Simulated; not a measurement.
# BSi2F2: results and run times by method

BSi2F2 (SMILES FB=[Si]=[Si]F) has 5 atoms, and is taken here as neutral and with spin multiplicity 2. A run at the r²SCAN-D4/def2-SVP level (78 basis functions) needed 12 s, on 1 thread of an AMD EPYC (Zen 3).

Neighbour distances: Si–Si 2.21 Å, Si–F 1.67 Å, B–Si 1.83 Å, B–F 1.33 Å. Single points, run with an electronic-structure code. Settings: unrestricted. Each run used 1 thread of an AMD EPYC (Zen 3).
- r²SCAN-D4 (def2-SVP, 78 functions; no search from other starts): 12 s; energy −802.95225 hartree
- HF (STO-3G, 33 functions): 12 s; energy −791.51718 hartree

No ratio is drawn from the two times, since the runs differ in settings. ⟨S²⟩ of the unrestricted determinant reaches 1.51, against 0.75 for a pure spin state. A busy host probably lengthened the run of HF/STO-3G.

The r²SCAN-D4/def2-SVP run was launched with `dft run input.yaml --threads 1 --pin off --max-ram 2610MiB --events-out events.jsonl --progress --plain --runs-dir runs`.

Each time is the wall time of a single run on a shared host, where other jobs can slow it. The program was a development build of December 2026, and later builds may differ in speed. Unless noted, its times include a search for a lower state from other starts. Results belong to these settings; their convergence is not shown here.
